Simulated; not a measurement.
# How long does CCSD(T) take for CH5F3InN?

CH5F3InN (SMILES C[NH2+][In-]([F])([F])[F]) has 11 atoms, and is taken here as neutral and with spin multiplicity 1. A run at the CCSD(T)/def2-TZVPP level (275 basis functions) finished in 12 min, on 4 threads of an Arm Neoverse V1.

Neighbour distances include: In–F 1.95 Å, In–N 2.26 Å, C–N 1.48 Å, N–H 1.02 Å. Single points, run with an electronic-structure code. Settings: core potential. Hardware for each run: 4 threads of an Arm Neoverse V1.

| Method | Basis | Energy (hartree) | Correlation energy (hartree) | HOMO–LUMO gap (eV) | Dipole (D) | Wall time | Notes |
| --- | --- | --- | --- | --- | --- | --- | --- |
| LDA | def2-TZVPP (275 functions) | −582.76912 | – | 5.28 | – | 1.8 s |  |
| BLYP-D4 | def2-TZVPP (275 functions) | −585.73971 | – | 5.34 | – | 2.9 s |  |
| B97M-V | def2-TZVPP (275 functions) | −585.71500 | – | 6.08 | – | 15 s |  |
| r²SCAN-D4 | def2-TZVPP (275 functions) | −585.72808 | – | 6.13 | 6.41 | 7.5 s | also forces |
| HSE06-D4 | def2-TZVPP (275 functions) | −585.41542 | – | 7.40 | – | 4.6 s |  |
| PBE0-D4 | def2-TZVPP (275 functions) | −585.43479 | – | 8.18 | – | 4.5 s |  |
| r²SCAN0-D4 | def2-TZVPP (275 functions) | −585.63900 | – | 8.64 | – | 7.5 s |  |
| B2PLYP | def2-TZVPP (275 functions) | −585.38250 | – | – | – | 8.5 s | 9 frozen orbitals |
| MP2 | def2-QZVPP (517 functions) | −584.80793 | −1.73313 | – | – | 39 s | 9 frozen orbitals |
| RPA@PBE | def2-TZVPP (275 functions) | −585.13207 | −2.17232 | – | – | 10 s | 9 frozen orbitals |
| CCSD(T) | def2-TZVPP (275 functions) | −584.54942 | −1.49620 | – | – | 12 min | 9 frozen orbitals |

At the same numerical settings on the same kind of machine, B2PLYP/def2-TZVPP took about 4.9 times as long as LDA/def2-TZVPP, RPA@PBE/def2-TZVPP about 5.7 times and CCSD(T)/def2-TZVPP about 430 times. No ratio to LDA/def2-TZVPP is drawn for r²SCAN-D4/def2-TZVPP or MP2/def2-QZVPP, since the runs differ in settings.

The CCSD(T)/def2-TZVPP run was launched with `dft run in.yaml --threads 4 --pin off --events-out ev --progress --plain --max-ram 11315MiB`.

Times are wall-clock times, each measured once on a host shared with other jobs, which makes it rough. The program was a development build of December 2026, and later builds may differ in speed. Unless noted, its times include a search for a lower state from other starts. The results hold for the settings shown, and need not be converged.
